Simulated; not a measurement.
# Timings for In10Sn12Sb10: r²SCAN and HSE06

The system is an interface cell of composition In10Sn12Sb10. A run at the HSE06 level (32 atoms, 4×3×1 k mesh) finished in 1.9 min, on one NVIDIA H100 GPU and 4 threads of an AMD EPYC 7R13 (Zen 3). Every run below took under five minutes.

Cell: 32 atoms, edges of 4.610, 6.520 and 36.979 Å, angles of 90°. Single points with forces, populations and analysis of states, computed with an electronic-structure code. Settings: a 4×3×1 k mesh; no spin polarisation. Each run used one NVIDIA H100 GPU and 4 threads of an AMD EPYC 7R13 (Zen 3).

| Method | Basis | Gap (eV) | Largest force (eV/Å) | Wall time |
| --- | --- | --- | --- | --- |
| r²SCAN | PAW, 500 eV | 0.07 | 0.039 | 8.9 s |
| HSE06 | PAW, 420 eV | 0.03 | 0.065 | 1.9 min |

No ratio is drawn from the two times, since the runs differ in settings.

The HSE06 run was launched with `dft run in.yaml --threads 4 --pin off --max-ram 38950MiB --runs-dir r --events-out ev --progress --plain --backend cuda --devices 0, --max-vram 37GiB`.

Each time is the wall time of a single run on a host shared with other jobs, which makes it rough. Other jobs may have used the GPU too. The program was a development build of December 2026, and later builds may differ in speed. Gaps lie between the cell's highest filled and lowest empty level on the k mesh. The results hold for the settings shown, and need not be converged.
